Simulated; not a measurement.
# Cs2PbSe2 at 2 levels of theory: results, times and hardware

The system is a crystal of composition Cs2PbSe2. A run at the r²SCAN level (5 atoms, 10×10×10 k mesh) took 5.2 min, on 1 thread of an Intel Xeon Platinum 8488C (Sapphire Rapids). Every run below took under ten minutes.

Cell: 5 atoms, space group Immm, edges of 7.341 Å, angles of 144.9°, 107.9° and 82.8°, 42.16 Å³ per atom. Single points with forces, stress, bands on a path, DOS, Bader charges, populations and fields on a grid, computed with an electronic-structure code. Settings: a 10×10×10 k mesh; no spin polarisation. Each one ran with 1 thread of an Intel Xeon Platinum 8488C (Sapphire Rapids).

| Method | Basis | Gap (eV) | Pressure (GPa) | Largest force (eV/Å) | Wall time |
| --- | --- | --- | --- | --- | --- |
| PBE | PAW, 420 eV | 0.11 | 0.0 | 0.004 | 3.0 min |
| r²SCAN | PAW, 500 eV | 0.21 | −0.6 | 0.064 | 5.2 min |

No cost ratio is given, since the runs differ in settings.

The r²SCAN run was launched with `dft run input.yaml --threads 1 --pin off --max-ram 2560MiB --backend cpu --events-out ev --progress --plain --runs-dir out`.

Times are wall-clock times, each measured once on a shared host, where other jobs can slow it. The times of the program are those of a development build of December 2026. Gaps are read on the k mesh, which can miss the band edges. The results hold for the settings shown, and need not be converged.
